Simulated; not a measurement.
# CH2PSi: results and run times by method

CH2PSi (SMILES C=P#[Si+]) has 5 atoms, and is taken here with a charge of +1 and with spin multiplicity 1. A run at the r²SCAN-D4/def2-SVP level (60 basis functions) took 0.62 s, on 1 thread of an Intel Xeon 6975P-C (Granite Rapids). Every run below took under ten seconds.

Neighbour distances: Si–P 2.24 Å, C–P 1.69 Å, C–H 1.08 Å. Single points, computed with an electronic-structure code. Each one ran with 1 thread of an Intel Xeon 6975P-C (Granite Rapids).

| Method | Basis | Energy (hartree) | HOMO–LUMO gap (eV) | Wall time | Notes |
| --- | --- | --- | --- | --- | --- |
| r²SCAN-D4 | def2-SVP (60 functions) | −669.45349 | 1.52 | 0.62 s | no search from other starts |
| HF | STO-3G (25 functions) | −660.79882 | – | 0.08 s |  |

No ratio is drawn from the two times, since the runs differ in settings.

The r²SCAN-D4/def2-SVP run was launched with `dft run input.yaml --threads 1 --pin off --max-ram 2610MiB --events-out events.jsonl --progress --plain --runs-dir runs`.

Each time is the wall time of a single run on a shared host, where other jobs can slow it. The times of the program are those of a development build of December 2026. Unless noted, its times include a search for a lower state from other starts. The results hold for the settings shown, and need not be converged.
